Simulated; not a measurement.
Si2N2O at 7 levels of theory: results, times and hardware

Si2N2O has 5 atoms, and is taken here as neutral and with spin multiplicity 5, which need not be its ground state. A run at the CCSD(T)/def2-TZVPP level (177 basis functions) finished in 1.9 min, on 4 threads of an Arm Neoverse V2, building on an earlier run.

Neighbour distances: Si–Si 2.46 Å, Si–O 1.68 to 1.80 Å, Si–N 1.77 Å, N–N 1.16 Å. Single points, computed with an electronic-structure code. Settings: unrestricted; no search from other starts; started from an earlier run. Each one ran with 4 threads of an Arm Neoverse V2.

Method     Basis                       Energy (hartree)  Correlation energy (hartree)  Wall time  Notes
BLYP-D4    def2-TZVP (167 functions)   −763.67701        –                             2.4 s
PBE-D4     def2-TZVP (167 functions)   −763.20418        –                             2.4 s
r²SCAN-D4  def2-TZVP (167 functions)   −763.54010        –                             6.0 s
PBE0-D4    def2-TZVP (167 functions)   −763.23020        –                             3.1 s
ωB97M-V    def2-TZVP (167 functions)   −763.57947        –                             13 s
MP2        def2-TZVP (167 functions)   −762.35171        −0.73951                      2.5 s      13 frozen orbitals
CCSD(T)    def2-TZVPP (177 functions)  −762.43327        −0.82074                      1.9 min    13 frozen orbitals

No ratio to PBE-D4/def2-TZVP is drawn for the higher levels, because of different settings or a start from an earlier run. ⟨S²⟩ of the unrestricted determinant reaches 6.25, against 6.00 for a pure spin state.

The CCSD(T)/def2-TZVPP run was launched with:
    dft run in.yaml --threads 4 --pin off --events-out ev --progress --plain --max-ram 4787MiB

Times are wall-clock times, each measured once on a shared host, where other jobs can slow it. The times of the program are those of a development build of December 2026. Results belong to these settings; their convergence is not shown here.
